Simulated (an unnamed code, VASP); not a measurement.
How long does r²SCAN take for PtAg2N2?

The system is a crystal of composition PtAg2N2. A relaxation of cell and atoms at the r²SCAN+rVV10 level (5 atoms, 8×8×8 k mesh) finished in 69 s in the unnamed code, on 2 threads of an Arm Neoverse V2.

Starting cell: 5 atoms, space group I4/mmm, edges of 5.909 Å, angles of 142.8°, 142.8° and 53.6°, 14.99 Å³ per atom. Relaxation of cell and atoms, run with the unnamed code. Settings: plane waves to 500 eV with PAW; an 8×8×8 k mesh; no spin polarisation. r²SCAN+rVV10 took 69 s on 2 threads of an Arm Neoverse V2. Result: relaxed volume 15.26 Å³/atom, gap 0.65 eV.

The cell is the same as at the start above. Single point with forces and stress, run with VASP 6.6.1. Settings: plane waves to 520 eV with PAW (Ag, N, Pt); an 8×8×8 k mesh; no spin polarisation; PBEsol. Result: gap 0.46 eV, pressure −0.3 GPa, largest force 0.038 eV/Å.

The r²SCAN+rVV10 run was launched with:
    dft run input.yaml --threads 2 --pin off --max-ram 2211MiB --backend cpu --events-out ev --progress --plain --runs-dir out

Each time is the wall time of a single run on a shared host, where other jobs can slow it. The unnamed code was a development build of December 2026, and later builds may differ in speed. Gaps are read on the k mesh, which can miss the band edges. Results belong to these settings; their convergence is not shown here.
